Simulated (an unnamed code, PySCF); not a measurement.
# What r²SCAN and CCSD(T) cost for C3H5ClO2S

C3H5ClO2S (SMILES C=C(C)S(=O)(=O)Cl) has 12 atoms, and is taken here as neutral and with spin multiplicity 1. A run at the CCSD(T)/def2-SVP level (131 basis functions) took 20 s in the unnamed code, on 4 threads of an Arm Neoverse V1.

Neighbour distances include: S–Cl 2.15 Å, S–O 1.46 Å, C–S 1.81 Å, C–C 1.33 to 1.50 Å. Single points, run with the unnamed code. Each one ran with 4 threads of an Arm Neoverse V1.

| Method | Basis | Energy (hartree) | Correlation energy (hartree) | Wall time | Notes |
| --- | --- | --- | --- | --- | --- |
| MP2 | def2-TZVPP (309 functions) | −1124.69404 | −1.35972 | 7.8 s | 15 frozen orbitals |
| CCSD(T) | def2-SVP (131 functions) | −1123.81298 | −1.15003 | 20 s | 15 frozen orbitals |

No cost ratio is given, since the runs differ in settings.

Another geometry was used too. Neighbour distances include: S–Cl 2.04 Å, S–O 1.43 Å, C–S 1.79 Å, C–C 1.31 to 1.47 Å. NMR calculation with field gradients and fields on a grid, computed with PySCF 2.14.0 (with in-house routines). Settings: pcSseg-1 (158 functions); density fitting; PBE0. Result: mean C shielding 85.3 ppm, mean H shielding 27.76 ppm, HOMO–LUMO gap 7.03 eV.

Neighbour distances include: S–Cl 2.04 Å, S–O 1.43 Å, C–S 1.79 Å, C–C 1.31 to 1.47 Å. Single point, computed with the unnamed code. Settings: def2-SVP (131 functions); no search from other starts. r²SCAN-D4 took 1.8 s on 4 threads of an Arm Neoverse V1. Result: energy −1125.41680 hartree.

The CCSD(T)/def2-SVP run was launched with `dft run input.yaml --threads 4 --pin off --max-ram 7830MiB --events-out events.jsonl --progress --plain --runs-dir runs`.

Times are wall-clock times, each measured once on a shared host, where other jobs can slow it. The unnamed code was a development build of December 2026, and later builds may differ in speed. Unless noted, its times include a search for a lower state from other starts. The results hold for the settings shown, and need not be converged.
